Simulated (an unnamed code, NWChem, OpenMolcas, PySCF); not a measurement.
SiH2OF: results and run times by method

SiH2OF has 5 atoms, and is taken here with a charge of +1 and with spin multiplicity 1. A run at the CCSD(T)/def2-TZVP level (111 basis functions) took 23 s in the unnamed code, on 1 thread of an Intel Xeon Platinum 8259CL (Cascade Lake).

Neighbour distances: Si–F 1.60 Å, Si–O 1.64 Å, Si–H 1.49 Å, O–H 0.96 Å. Single points, computed with the unnamed code.

Method    Basis                      Energy (hartree)  Correlation energy (hartree)  HOMO–LUMO gap (eV)  Wall time  Hardware                                             Notes
PBE       def2-TZVP (111 functions)  −465.26532        –                             3.38                6.0 s      1 thread, Intel Xeon Platinum 8259CL (Cascade Lake)
SVWN5     def2-TZVP (111 functions)  −463.25845        –                             3.40                4.5 s      1 thread, Intel Xeon Platinum 8259CL (Cascade Lake)
r²SCAN    def2-TZVP (111 functions)  −465.48078        –                             3.89                9.3 s      1 thread, Intel Xeon Platinum 8259CL (Cascade Lake)
HF        def2-TZVP (111 functions)  −464.23775        –                             13.49               3.9 s      1 thread, Intel Xeon Platinum 8259CL (Cascade Lake)
B3LYP     def2-TZVP (111 functions)  −465.60505        –                             5.37                7.2 s      1 thread, Intel Xeon Platinum 8259CL (Cascade Lake)
PBE0      def2-TZVP (111 functions)  −465.28254        –                             5.94                6.6 s      1 thread, Intel Xeon Platinum 8259CL (Cascade Lake)
ωB97X     def2-TZVP (111 functions)  −465.53398        –                             10.67               20 s       1 thread, Intel Xeon Platinum 8259CL (Cascade Lake)
B2PLYP    def2-TZVP (111 functions)  −465.36671        –                             –                   9.0 s      1 thread, Intel Xeon Platinum 8259CL (Cascade Lake)  7 frozen orbitals
MP2       def2-TZVP (111 functions)  −464.82749        −0.58974                      –                   5.1 s      1 thread, Intel Xeon Platinum 8259CL (Cascade Lake)  7 frozen orbitals
RPA@PBE   STO-3G (21 functions)      −458.64394        −0.27931                      –                   2.0 s      1 thread, Arm Neoverse V1                            7 frozen orbitals
CCSD(T)   def2-TZVP (111 functions)  −464.85754        −0.61979                      –                   23 s       1 thread, Intel Xeon Platinum 8259CL (Cascade Lake)  7 frozen orbitals
CCSDT     STO-3G (21 functions)      −458.56863        −0.15923                      –                   0.48 s     1 thread, Arm Neoverse V1                            7 frozen orbitals
CCSDT(Q)  STO-3G (21 functions)      −458.56927        −0.15987                      –                   0.54 s     1 thread, Arm Neoverse V1                            7 frozen orbitals
CCSDTQ    STO-3G (21 functions)      −458.56891        −0.15951                      –                   12 s       1 thread, Arm Neoverse V1                            7 frozen orbitals
full CI   STO-3G (21 functions)      −458.56880        –                             –                   25 s       1 thread, Arm Neoverse V1                            7 frozen orbitals

On like hardware and at like settings, r²SCAN/def2-TZVP took about 1.5 times as long as PBE/def2-TZVP, PBE0/def2-TZVP about 1.1 times and B2PLYP/def2-TZVP about 1.5 times. No ratio to PBE/def2-TZVP is drawn for some of the others, since the runs differ in hardware or settings. MP2/def2-TZVP gives 95 % of the correlation energy of CCSD(T)/def2-TZVP.

The geometry is the same as above. Single points, computed with PySCF 2.14.0. Settings: STO-3G (21 functions).

Method   Energy (hartree)  Correlation energy (hartree)  HOMO–LUMO gap (eV)  Hardware                                       Notes
PBE      −459.33526        –                             2.72                1 thread, Arm Neoverse V1
r²SCAN   −459.59585        –                             3.15                1 thread, Arm Neoverse V1
HF       −458.40940        –                             13.44               1 thread, Intel Xeon 6975P-C (Granite Rapids)
PBE0     −459.39044        –                             5.36                1 thread, Arm Neoverse V1
B2PLYP   −459.32057        –                             –                   1 thread, Arm Neoverse V1                      7 frozen orbitals
MP2      −458.53058        −0.12118                      –                   1 thread, Arm Neoverse V1                      7 frozen orbitals
CISD     −458.54874        −0.13934                      –                   1 thread, Arm Neoverse V1                      7 frozen orbitals
CCSD(T)  −458.56730        −0.15790                      –                   1 thread, Arm Neoverse V1                      7 frozen orbitals
CCSDT    −458.56863        −0.15923                      –                   1 thread, Arm Neoverse V1                      7 frozen orbitals

CCSDT lies 1.33 millihartree below CCSD(T).

The geometry is the same as above. Single points, computed with OpenMolcas 26.06. Settings: def2-TZVP (111 functions). Each run used 1 thread of an Arm Neoverse V1.

Method   Energy (hartree)  Correlation energy (hartree)  HOMO–LUMO gap (eV)  Notes
PBE      −465.26532        –                             3.38
r²SCAN   −465.48078        –                             3.89
HF       −464.23775        –                             13.49
PBE0     −465.28254        –                             5.94
B2PLYP   −465.36671        –                             –                   7 frozen orbitals
MP2      −464.82749        −0.58974                      –                   7 frozen orbitals
CCSD(T)  −464.85754        −0.61979                      –                   7 frozen orbitals; Cholesky decomposition

The geometry is the same as above. Single points, run with NWChem 7.3.0. Settings: def2-TZVP (111 functions). Each one ran with 1 thread of an Intel Xeon Platinum 8259CL (Cascade Lake).

Method   Energy (hartree)  Correlation energy (hartree)  HOMO–LUMO gap (eV)  Notes
PBE      −465.26532        –                             –
HF       −464.23775        –                             13.49
B3LYP    −465.60505        –                             5.37
MP2      −464.82749        −0.58974                      –                   7 frozen orbitals
CCSD(T)  −464.85754        −0.61979                      –                   7 frozen orbitals

MP2 gives 95 % of the correlation energy of CCSD(T).

The CCSD(T)/def2-TZVP (unnamed code) run was launched with:
    dft run molecule.yaml --threads 1 --pin off --max-ram 3480MiB --events-out events.jsonl --progress --plain --runs-dir runs

Each time is the wall time of a single run on a host shared with other jobs, which makes it rough. The times of the unnamed code are those of a development build of December 2026. Unless noted, its times include a search for a lower state from other starts. Results belong to these settings; their convergence is not shown here.
